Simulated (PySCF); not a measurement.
# The cost of calculations on C2H8P2Si

C2H8P2Si (SMILES C=C[SiH](P)P) has 13 atoms, and is taken here as neutral and with spin multiplicity 1. An NMR calculation at the PBE0/pcSseg-1 level (146 basis functions) took 13 s in PySCF, on 1 thread of an Arm Neoverse V2. Every run below took under a minute.

Neighbour distances include: Si–P 2.26 to 2.27 Å, Si–C 1.89 Å, C–C 1.32 Å, P–H 1.38 to 1.39 Å. NMR calculations, computed with PySCF 2.14.0 (with in-house routines). Settings: density fitting. Each run used 1 thread of an Arm Neoverse V2.

| Method | Basis | Mean C shielding (ppm) | Mean H shielding (ppm) | HOMO–LUMO gap (eV) | Wall time | Notes |
| --- | --- | --- | --- | --- | --- | --- |
| OLYP | pcSseg-1 (146 functions) | 46.6 | 28.02 | 4.64 | 12 s | continuum solvent, acetonitrile; also field gradients and a triplet excitation |
| PW91 | 6-31G* (98 functions) | 65.0 | 28.66 | 4.66 | 6.8 s | continuum solvent, cyclohexane |
| PBE0 | pcSseg-1 (146 functions) | 43.5 | 28.13 | 6.47 | 13 s | also field gradients |

No ratio to OLYP/pcSseg-1 is drawn for PBE0/pcSseg-1, since the runs differ in settings.

Times are wall-clock times, each measured once on a host shared with other jobs, which makes it rough. Results belong to these settings; their convergence is not shown here.
